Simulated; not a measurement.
# Timings for V2CP: PBE and r²SCAN

The system is a crystal of composition V2CP. A relaxation of cell and atoms at the r²SCAN level (8 atoms, 15×15×4 k mesh) needed 2.9 min, on 1 thread of an Arm Neoverse V1. Every run below took under five minutes.

Starting cell: 8 atoms, space group P6_3/mmc, edges of 3.070, 3.070 and 10.828 Å, angles of 90°, 90° and 120°, 11.05 Å³ per atom. Relaxations of cell and atoms, run with an electronic-structure code. Settings: a 15×15×4 k mesh; no spin polarisation. Each run used 1 thread of an Arm Neoverse V1.

| Method | Basis | Relaxed volume (Å³/atom) | Gap (eV) | Wall time |
| --- | --- | --- | --- | --- |
| PBE | PAW, 420 eV | 11.11 | none | 76 s |
| r²SCAN | PAW, 500 eV | 11.02 | none | 2.9 min |

No ratio is drawn from the two times, since the runs differ in settings.

The r²SCAN run was launched with `dft run input.yaml --threads 1 --pin off --max-ram 2560MiB --backend cpu --events-out ev --progress --plain --runs-dir out`.

Times are wall-clock times, each measured once on a host shared with other jobs, which makes it rough. The program was a development build of December 2026, and later builds may differ in speed. The results hold for the settings shown, and need not be converged.
